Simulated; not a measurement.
C4H12Cd2O2: results and run times by method

C4H12Cd2O2 has 20 atoms, and is taken here as neutral and with spin multiplicity 1. A run at the RPA@PBE/def2-TZVP level (338 basis functions) needed 31 s, on 4 threads of an Arm Neoverse V1, building on an earlier run. Every run below took under a minute.

Neighbour distances include: Cd–Cd 3.45 Å, Cd–O 2.18 to 2.19 Å, Cd–C 2.13 Å, C–O 1.41 Å. Single points, computed with an electronic-structure code. Settings: no search from other starts. Hardware for each run: 4 threads of an Arm Neoverse V1.

Method      Basis                      Energy (hartree)  Correlation energy (hartree)  HOMO–LUMO gap (eV)  Dipole (D)  Wall time  Notes
BLYP-D4     def2-TZVP (338 functions)  −645.58614        –                             4.00                –           7.0 s      core potential; started from an earlier run
PBE-D4      def2-TZVP (338 functions)  −645.38657        –                             4.04                0.27        8.0 s      core potential; started from an earlier run; also forces
r²SCAN-D4   def2-TZVP (338 functions)  −645.70125        –                             4.63                –           14 s       core potential; started from an earlier run
HF          STO-3G (96 functions)      −11127.63981      –                             15.33               –           1.6 s
PBE0-D4     def2-TZVP (338 functions)  −645.38890        –                             6.35                –           14 s       core potential; started from an earlier run
r²SCANh-D4  def2-TZVP (338 functions)  −645.65378        –                             5.51                –           19 s       core potential; started from an earlier run
ωB97X-V     def2-TZVP (338 functions)  −645.60485        –                             10.47               –           31 s       core potential; started from an earlier run
MP2         def2-TZVP (338 functions)  −644.23257        −2.21007                      –                   –           17 s       6 frozen orbitals; core potential; started from an earlier run
RPA@PBE     def2-TZVP (338 functions)  −645.16503        −3.26103                      –                   –           31 s       6 frozen orbitals; core potential; started from an earlier run

No ratio to PBE-D4/def2-TZVP is drawn for the higher levels, since the runs differ in settings.

The RPA@PBE/def2-TZVP run was launched with:
    dft run in.yaml --threads 4 --pin off --events-out ev --progress --plain --max-ram 4787MiB

Times are wall-clock times, each measured once on a host shared with other jobs, which makes it rough. The times of the program are those of a development build of December 2026. The results hold for the settings shown, and need not be converged.
